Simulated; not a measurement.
# C2H7B at 12 levels of theory: results, times and hardware

C2H7B has 10 atoms, and is taken here as neutral and with spin multiplicity 1. A run at the CCSD(T)/def2-TZVPP level (191 basis functions) needed 28 s, on 2 threads of an Arm Neoverse V2.

Neighbour distances: B–C 1.40 to 1.54 Å, C–H 1.08 to 1.10 Å, H–H 0.77 Å. No bond of normal length joins C2H5B and H2, which come within 1.86 Å. The geometry comes from a search for a transition state. Single points, computed with an electronic-structure code. Hardware for each run: 2 threads of an Arm Neoverse V2.

| Method | Basis | Energy (hartree) | Correlation energy (hartree) | HOMO–LUMO gap (eV) | Wall time | Notes |
| --- | --- | --- | --- | --- | --- | --- |
| BLYP-D4 | def2-TZVPP (191 functions) | −105.17574 | – | – | 1.4 s |  |
| PBE-D4 | def2-TZVPP (191 functions) | −105.06735 | – | – | 1.4 s |  |
| B97M-V | def2-TZVPP (191 functions) | −105.24158 | – | – | 6.5 s |  |
| r²SCAN-D4 | def2-TZVPP (191 functions) | −105.15616 | – | – | 2.5 s |  |
| HF | STO-3G (22 functions) | −103.10272 | – | – | 0.10 s |  |
| B3LYP-D4 | def2-TZVPP (191 functions) | −105.25252 | – | – | 1.8 s |  |
| PBE0-D4 | def2-TZVPP (191 functions) | −105.08793 | – | 6.32 | 1.8 s |  |
| ωB97M-V | def2-TZVPP (191 functions) | −105.15300 | – | – | 6.0 s |  |
| B2PLYP | def2-TZVPP (191 functions) | −105.11705 | – | – | 3.0 s | 3 frozen orbitals |
| MP2 | def2-QZVPP (381 functions) | −104.94779 | −0.50258 | – | 12 s | 3 frozen orbitals |
| RPA@PBE | def2-TZVPP (191 functions) | −105.24759 | −0.83672 | – | 3.5 s | 3 frozen orbitals |
| CCSD(T) | def2-TZVPP (191 functions) | −104.97364 | −0.53396 | – | 28 s | 3 frozen orbitals |

With matching settings and hardware, B2PLYP/def2-TZVPP took about 2.2 times as long as PBE-D4/def2-TZVPP, RPA@PBE/def2-TZVPP about 2.6 times and CCSD(T)/def2-TZVPP about 21 times. No ratio to PBE-D4/def2-TZVPP is drawn for MP2/def2-QZVPP, since the runs differ in settings.

The CCSD(T)/def2-TZVPP run was launched with `dft run in.yaml --threads 2 --pin off --events-out ev --progress --plain --max-ram 4352MiB`.

Each time is the wall time of a single run on a host shared with other jobs, which makes it rough. The times of the program are those of a development build of December 2026. Unless noted, its times include a search for a lower state from other starts. The results hold for the settings shown, and need not be converged.
